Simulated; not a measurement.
# Si2N2H8O2: results and run times by method

Si2N2H8O2 (SMILES N[SiH](O)[SiH](N)O) has 14 atoms, and is taken here as neutral and with spin multiplicity 1. A run at the CCSD(T)/def2-TZVPP level (320 basis functions) needed 2.8 min, on one NVIDIA H100 GPU and 2 threads of an AMD EPYC 7R13 (Zen 3). Every run below took under five minutes.

Neighbour distances include: Si–Si 2.35 Å, Si–O 1.66 Å, Si–N 1.72 Å, Si–H 1.48 to 1.50 Å. Single points, run with an electronic-structure code. Each one ran with one NVIDIA H100 GPU and 2 threads of an AMD EPYC 7R13 (Zen 3).

| Method | Basis | Energy (hartree) | Correlation energy (hartree) | HOMO–LUMO gap (eV) | Dipole (D) | Wall time | Notes |
| --- | --- | --- | --- | --- | --- | --- | --- |
| PBE-D4 | def2-TZVPP (320 functions) | −843.46874 | – | 5.23 | 3.36 | 6.5 s | also forces |
| r²SCAN-D4 | def2-TZVPP (320 functions) | −843.87340 | – | 5.84 | 3.43 | 7.5 s | also forces |
| B3LYP-D4 | def2-TZVPP (320 functions) | −844.12254 | – | 6.93 | 3.43 | 7.0 s | also forces |
| PBE0-D4 | def2-TZVPP (320 functions) | −843.53287 | – | 7.35 | – | 7.0 s |  |
| ωB97X-V | def2-TZVPP (320 functions) | −843.87930 | – | 11.65 | – | 8.0 s |  |
| B2PLYP | def2-TZVPP (320 functions) | −843.63473 | – | – | – | 9.0 s | 14 frozen orbitals |
| MP2 | def2-QZVPP (608 functions) | −842.73724 | −1.24492 | – | – | 10 s | 14 frozen orbitals |
| CCSD(T) | def2-TZVPP (320 functions) | −842.70033 | −1.23981 | – | – | 2.8 min | 14 frozen orbitals |

No ratio to PBE-D4/def2-TZVPP is drawn for the higher levels, because of different settings or a GPU on a shared host.

The CCSD(T)/def2-TZVPP run was launched with `dft run in.yaml --threads 2 --pin off --events-out ev --progress --plain --max-ram 32768MiB --backend cuda --devices 0, --max-vram 18GiB`.

Each time is the wall time of a single run on a shared host, where other jobs can slow it. Other jobs may have used the GPU too. The program was a development build of December 2026, and later builds may differ in speed. Unless noted, its times include a search for a lower state from other starts. Results belong to these settings; their convergence is not shown here.
